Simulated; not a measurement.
# Timings for AlBSiH5: HF and r²SCAN

AlBSiH5 has 8 atoms, and is taken here as neutral and with spin multiplicity 2. A run at the r²SCAN-D4/def2-SVP level (75 basis functions) finished in 2.2 s, on 1 thread of an Intel Xeon 6975P-C (Granite Rapids).

Neighbour distances: Al–Si 2.41 Å, B–Si 2.02 Å, Al–H 1.57 Å, B–H 1.18 to 1.27 Å. Single points, run with an electronic-structure code. Settings: unrestricted. Each run used 1 thread of an Intel Xeon 6975P-C (Granite Rapids).
- r²SCAN-D4 (def2-SVP, 75 functions; no search from other starts): 2.2 s; energy −559.38029 hartree
- HF (STO-3G, 28 functions): 0.22 s; energy −551.75553 hartree

No ratio is drawn from the two times, since the runs differ in settings.

The r²SCAN-D4/def2-SVP run was launched with `dft run input.yaml --threads 1 --pin off --max-ram 2610MiB --events-out events.jsonl --progress --plain --runs-dir runs`.

Times are wall-clock times, each measured once on a shared host, where other jobs can slow it. The program was a development build of December 2026, and later builds may differ in speed. Unless noted, its times include a search for a lower state from other starts. Results belong to these settings; their convergence is not shown here.
